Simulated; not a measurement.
# What PBE and PBE0 cost for Te4

Te4 has 4 atoms, and is taken here with a charge of −1 and with spin multiplicity 2. A run at the PBE0-D4/def2-TZVPD level (236 basis functions) took 70 s, on 4 threads of an Arm Neoverse N1. Every run below took under five minutes.

Neighbour distances: Te–Te 2.81 Å. Single points, run with an electronic-structure code. Settings: def2-TZVPD (236 functions); unrestricted; no search from other starts; core potential. Hardware for each run: 4 threads of an Arm Neoverse N1.
- PBE-D4 (started from an earlier run): 25 s; energy −1072.25683 hartree
- r²SCAN-D4 (started from an earlier run): 63 s; energy −1072.68251 hartree
- PBE0-D4: 70 s; energy −1072.31544 hartree

No ratio to PBE-D4 is drawn for r²SCAN-D4 or PBE0-D4, because of different settings or a start from an earlier run. The highest filled level lies above zero in at least one run, where the extra charge is then held only by the finite basis.

The PBE0-D4 run was launched with `dft run in.yaml --threads 4 --pin off --events-out ev --progress --plain --max-ram 8704MiB`.

Each time is the wall time of a single run on a host shared with other jobs, which makes it rough. The program was a development build of December 2026, and later builds may differ in speed. The results hold for the settings shown, and need not be converged.
